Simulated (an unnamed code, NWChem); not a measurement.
# What BLYP and CCSD(T) cost for CH3NSSi

CH3NSSi (SMILES [SiH3]N=C=S) has 7 atoms, and is taken here as neutral and with spin multiplicity 1. A run at the CCSD(T)/cc-pV(T+d)Z level (180 basis functions) took 16 s in the unnamed code, on one NVIDIA H100 GPU and 2 threads of an AMD EPYC 7R13 (Zen 3).

Neighbour distances: C–S 1.57 Å, Si–N 1.71 Å, C–N 1.19 Å, Si–H 1.48 Å. Single points, run with the unnamed code.

| Method | Basis | Energy (hartree) | Correlation energy (hartree) | HOMO–LUMO gap (eV) | Dipole (D) | Wall time | Hardware | Notes |
| --- | --- | --- | --- | --- | --- | --- | --- | --- |
| BLYP-D4 | def2-TZVPP (188 functions) | −782.41655 | – | 4.89 | – | 1.9 s | 2 threads, AMD EPYC 7R13 (Zen 3) |  |
| revPBE-D4 | def2-TZVPP (188 functions) | −782.28832 | – | 4.94 | – | 1.8 s | 2 threads, AMD EPYC 7R13 (Zen 3) |  |
| B97M-V | def2-TZVPP (188 functions) | −782.24655 | – | 5.46 | – | 6.5 s | 2 threads, AMD EPYC 7R13 (Zen 3) |  |
| r²SCAN-D4 | def2-TZVPP (188 functions) | −782.32486 | – | 5.38 | 2.08 | 3.9 s | 2 threads, AMD EPYC 7R13 (Zen 3) | also forces |
| HSE06-D4 | def2-TZVPP (188 functions) | −782.03826 | – | 6.16 | – | 2.9 s | 2 threads, AMD EPYC 7R13 (Zen 3) |  |
| PBE0-D4 | def2-TZVPP (188 functions) | −782.05706 | – | 6.93 | – | 2.7 s | 2 threads, AMD EPYC 7R13 (Zen 3) |  |
| r²SCAN0-D4 | def2-TZVPP (188 functions) | −782.29824 | – | 7.23 | – | 4.2 s | 2 threads, AMD EPYC 7R13 (Zen 3) |  |
| B2PLYP | def2-TZVPP (188 functions) | −782.11012 | – | – | – | 4.2 s | 2 threads, AMD EPYC 7R13 (Zen 3) | 12 frozen orbitals |
| MP2 | def2-TZVPP (188 functions) | −781.25118 | −0.63585 | – | – | 2.9 s | 2 threads, AMD EPYC 7R13 (Zen 3) | 12 frozen orbitals |
| RPA@PBE | def2-TZVPP (188 functions) | −781.61694 | −1.05520 | – | – | 4.6 s | 2 threads, AMD EPYC 7R13 (Zen 3) | 12 frozen orbitals |
| CCSD(T) | cc-pV(D+d)Z (89 functions) | −781.13575 | −0.56775 | – | – | 3.7 s | 2 threads, AMD EPYC 7R13 (Zen 3) | 12 frozen orbitals |
| CCSD(T) | cc-pV(T+d)Z (180 functions) | −781.32321 | −0.69895 | – | – | 16 s | 1 × NVIDIA H100 + 2 threads, AMD EPYC 7R13 (Zen 3) | 12 frozen orbitals |

On like hardware and at like settings, r²SCAN0-D4/def2-TZVPP took about 0.64 times as long as B97M-V/def2-TZVPP, and B2PLYP/def2-TZVPP about 0.64 times. A ratio under one can come from fewer iterations or a quieter host. No ratio to B97M-V/def2-TZVPP is drawn for the other higher levels, because of different hardware or settings or possibly different loads on the hosts. A busy host probably lengthened the run of CCSD(T)/cc-pV(T+d)Z.

Another geometry was used too. Neighbour distances: C–S 1.55 Å, Si–N 1.72 Å, C–N 1.19 Å, Si–H 1.46 Å. Single points with forces, run with NWChem 7.3.0. Hardware for each run: 1 thread of an Intel Xeon 6975P-C (Granite Rapids).

| Method | Basis | Energy (hartree) | Correlation energy (hartree) | HOMO–LUMO gap (eV) | Dipole (D) | Notes |
| --- | --- | --- | --- | --- | --- | --- |
| B3LYP | 3-21G (50 functions) | −778.35405 | – | 6.94 | 3.58 |  |
| MP2 | pcseg-2 (170 functions) | −781.22545 | −0.61956 | – | – | 12 frozen orbitals |

The CCSD(T)/cc-pV(T+d)Z run was launched with `dft run in.yaml --threads 2 --pin off --events-out ev --progress --plain --max-ram 32768MiB --backend cuda --devices 0, --max-vram 18GiB`.

Each time is the wall time of a single run on a host shared with other jobs, which makes it rough. Other jobs may have used the GPU too. The times of the unnamed code are those of a development build of December 2026. Unless noted, its times include a search for a lower state from other starts. Results belong to these settings; their convergence is not shown here.
